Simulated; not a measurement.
# The cost of calculations on Ga32GeP31

The system is a supercell of composition Ga32GeP31 with a charge of −1 per cell. A run at the HSE06 level (64 atoms, 1×1×1 shifted k mesh) finished in 34 s, on one NVIDIA GB300 GPU and 8 threads of an Arm Neoverse V2. Every run below took under a minute.

Cell: 64 atoms, edges of 10.877 Å, angles of 90°, 20.11 Å³ per atom. Single point with forces, populations and analysis of states, run with an electronic-structure code. Settings: plane waves to 420 eV with PAW; a 1×1×1 shifted k mesh; no spin polarisation; symmetry off. HSE06 took 34 s on one NVIDIA GB300 GPU and 8 threads of an Arm Neoverse V2. Result: gap 2.60 eV, largest force 0.043 eV/Å.

Starting cell: 64 atoms, edges of 10.877 Å, angles of 90°, 20.11 Å³ per atom. Its atoms' positions may differ from those above. Relaxation of the atoms, run with an electronic-structure code. Further output: populations. Settings: plane waves to 420 eV with PAW; a 1×1×1 shifted k mesh; no spin polarisation; symmetry off. PBEsol took 6.1 s on one NVIDIA GB300 GPU and 8 threads of an Arm Neoverse V2. Result: gap 1.74 eV.

The HSE06 run was launched with `dft run in.yaml --threads 8 --pin off --max-ram 118750MiB --runs-dir r --events-out ev --progress --plain --backend cuda --devices 0,`.

Each time is the wall time of a single run on a shared host, where other jobs can slow it. Other jobs may have used the GPU too. The program was a development build of December 2026, and later builds may differ in speed. Gaps lie between the cell's highest filled and lowest empty level on the k mesh. The results hold for the settings shown, and need not be converged.
